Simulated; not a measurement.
# Timings for CH4AlBrO: r²SCAN0 and ωB97

CH4AlBrO has 8 atoms, and is taken here with a charge of +1 and with spin multiplicity 2. A run at the ωB97/cc-pVDZ level (93 basis functions) finished in 20 s, on 4 threads of an Arm Neoverse V2. Every run below took under a minute.

Neighbour distances include: Al–Br 2.17 Å, Al–O 1.61 Å, C–O 1.34 Å, Al–H 1.50 Å. The geometry need not be a minimum. Single point, computed with an electronic-structure code. Settings: cc-pVDZ (93 functions); unrestricted. ωB97 took 20 s on 4 threads of an Arm Neoverse V2. Result: energy −2932.08938 hartree.

Another geometry was used too. Neighbour distances include: Al–Br 2.09 Å, Al–O 1.85 Å, C–O 0.93 Å, Al–H 1.69 Å. No bond of normal length joins CH3AlBrO and H, which come within 1.40 Å. The geometry need not be a minimum. Single point, run with an electronic-structure code. Settings: 6-31G (66 functions); unrestricted. r²SCAN0-D3(BJ) took 3.3 s on 4 threads of an Arm Neoverse V2. Result: energy −2930.90678 hartree.

The ωB97/cc-pVDZ run was launched with `dft run in.yaml --threads 4 --pin off --events-out ev --progress --plain --max-ram 10444MiB`.

Each time is the wall time of a single run on a host shared with other jobs, which makes it rough. The program was a development build of December 2026, and later builds may differ in speed. Unless noted, its times include a search for a lower state from other starts. Results belong to these settings; their convergence is not shown here.
